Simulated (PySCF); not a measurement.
C6H5Cl: results and run times by method

C6H5Cl (SMILES ClC=C1C=CC=C1) has 12 atoms, and is taken here as neutral and with spin multiplicity 1. A TDDFT calculation at the PBE0/def2-SVPD level (187 basis functions) took 17 s in PySCF, on 1 thread of an Arm Neoverse V2.

Neighbour distances: C–Cl 1.70 Å, C–C 1.34 to 1.46 Å, C–H 1.07 to 1.08 Å. TDDFT calculations with polarisability, run with PySCF 2.14.0 (with in-house routines). Settings: density fitting. Hardware for each run: 1 thread of an Arm Neoverse V2.

Method  Basis                      Lowest singlet excitation (eV)  HOMO–LUMO gap (eV)  Wall time  Notes
BP86    pcseg-1 (127 functions)    2.92                            2.52                14 s       6 singlets and 2 triplets; continuum solvent, chloroform
PBE0    def2-SVPD (187 functions)  3.22                            4.32                17 s       6 singlets and 2 triplets

No ratio is drawn from the two times, since the runs differ in settings.

Times are wall-clock times, each measured once on a host shared with other jobs, which makes it rough. The results hold for the settings shown, and need not be converged.
